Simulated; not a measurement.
# W3Se2S4 at 3 levels of theory: results, times and hardware

The system is a crystal of composition W3Se2S4. A relaxation of cell and atoms at the r²SCAN level (9 atoms, 12×12×1 k mesh) needed 3.2 min, on 1 thread of a virtual AMD Turin (Zen 5). Every run below took under ten minutes.

Starting cell: 9 atoms, space group P3m1, edges of 3.225, 3.225 and 28.510 Å, angles of 90°, 90° and 120°, 28.54 Å³ per atom. Relaxations of cell and atoms, computed with an electronic-structure code. Settings: no spin polarisation.

| Method | Basis | k mesh | Relaxed volume (Å³/atom) | Gap (eV) | Wall time | Hardware | Notes |
| --- | --- | --- | --- | --- | --- | --- | --- |
| PBE | PAW, 420 eV | 12×12×1 | 30.57 | 0.85 | 5.3 min | 1 thread, Arm Neoverse V2 |  |
| PBEsol | PAW, 420 eV | 9×9×2 | 27.50 | 1.08 | 2.0 min | 4 threads, Intel Xeon at 2.5 GHz (Skylake/Cascade Lake) | also fields on a grid |
| r²SCAN | PAW, 500 eV | 12×12×1 | 28.55 | 0.99 | 3.2 min | 1 thread, virtual AMD Turin (Zen 5) |  |

No ratio to PBE is drawn for r²SCAN, since the runs differ in hardware and settings.

The r²SCAN run was launched with `dft run input.yaml --threads 1 --pin off --max-ram 3072MiB --backend cpu --events-out ev --progress --plain --runs-dir out`.

Each time is the wall time of a single run on a shared host, where other jobs can slow it. The times of the program are those of a development build of December 2026. Gaps are read on the k mesh, which can miss the band edges. The results hold for the settings shown, and need not be converged.
